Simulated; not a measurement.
Timings for C4H6ClF: r²SCAN, CCSD(T) and more

C4H6ClF (SMILES CC(C)=C(F)Cl) has 12 atoms, and is taken here as neutral and with spin multiplicity 1. A run at the CCSD(T)/def2-SVP level (118 basis functions) needed 6.6 s, on 2 threads of an Intel Xeon 6975P-C (Granite Rapids).

Neighbour distances: C–Cl 1.72 Å, C–F 1.33 Å, C–C 1.34 to 1.50 Å, C–H 1.10 Å. Single points, run with an electronic-structure code. Each run used 2 threads of an Intel Xeon 6975P-C (Granite Rapids).

Method   Basis                       Energy (hartree)  Correlation energy (hartree)  Wall time  Notes
MP2      def2-TZVPP (281 functions)  −715.09723        −1.10756                      5.7 s      10 frozen orbitals
CCSD(T)  def2-SVP (118 functions)    −714.48736        −0.95271                      6.6 s      10 frozen orbitals

No ratio is drawn from the two times, since the runs differ in settings.

Another geometry was used too. Neighbour distances: C–Cl 1.72 Å, C–F 1.35 Å, C–C 1.33 to 1.50 Å, C–H 1.08 to 1.09 Å. Single point, computed with an electronic-structure code. Settings: def2-SVP (118 functions); no search from other starts. r²SCAN-D4 took 1.1 s on 2 threads of an Intel Xeon 6975P-C (Granite Rapids). Result: energy −715.55572 hartree.

The CCSD(T)/def2-SVP run was launched with:
    dft run input.yaml --threads 2 --pin off --max-ram 4350MiB --events-out events.jsonl --progress --plain --runs-dir runs

Each time is the wall time of a single run on a shared host, where other jobs can slow it. The times of the program are those of a development build of December 2026. Unless noted, its times include a search for a lower state from other starts. Results belong to these settings; their convergence is not shown here.
